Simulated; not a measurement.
# Bi2Te2S: results and run times by method

The system is a crystal of composition Bi2Te2S. A run at the HSE06 level (5 atoms, 4×4×4 k mesh) needed 2.2 min, on 4 threads of an Arm Neoverse N1. Every run below took under ten minutes.

Cell: 5 atoms, space group R3m, edges of 10.293 Å, angles of 24°, 31.59 Å³ per atom. Single points with forces and stress, computed with an electronic-structure code. Settings: no spin polarisation. Each run used 4 threads of an Arm Neoverse N1.

| Method | Basis | k mesh | Gap (eV) | Pressure (GPa) | Largest force (eV/Å) | Wall time | Notes |
| --- | --- | --- | --- | --- | --- | --- | --- |
| PBE | PAW, 420 eV | 6×6×6 | 0.85 | 1.7 | 0.162 | 9.2 s |  |
| r²SCAN | PAW, 500 eV | 8×8×8 | 1.09 | 0.9 | 0.041 | 44 s | also bands on a path |
| HSE06 | PAW, 420 eV | 4×4×4 | 1.29 | −0.1 | 0.230 | 2.2 min | also fields on a grid |
| PBE0 | PAW, 420 eV | 4×4×4 | 1.87 | −0.1 | 0.260 | 5.4 min | also bands on a path and fields on a grid |

No ratio to PBE is drawn for r²SCAN, HSE06 or PBE0, since the runs differ in settings.

Starting cell: 5 atoms, space group R3m, edges of 10.004 Å, angles of 24.6°, 30.54 Å³ per atom. Relaxations of cell and atoms, computed with an electronic-structure code. Settings: a 6×6×6 k mesh; no spin polarisation. Hardware for each run: 4 threads of an Arm Neoverse N1.

| Method | Basis | Relaxed volume (Å³/atom) | Gap (eV) | Wall time |
| --- | --- | --- | --- | --- |
| PBE-D4 | PAW, 420 eV | 30.52 | 0.61 | 32 s |
| r²SCAN+rVV10 | PAW, 500 eV | 31.59 | 1.08 | 2.6 min |

No cost ratio is given, since the runs differ in settings.

The HSE06 run was launched with `dft run input.yaml --threads 4 --pin off --max-ram 4608MiB --backend cpu --events-out ev --progress --plain --runs-dir out`.

Each time is the wall time of a single run on a host shared with other jobs, which makes it rough. The times of the program are those of a development build of December 2026. Gaps are read on the k mesh, which can miss the band edges. Results belong to these settings; their convergence is not shown here.
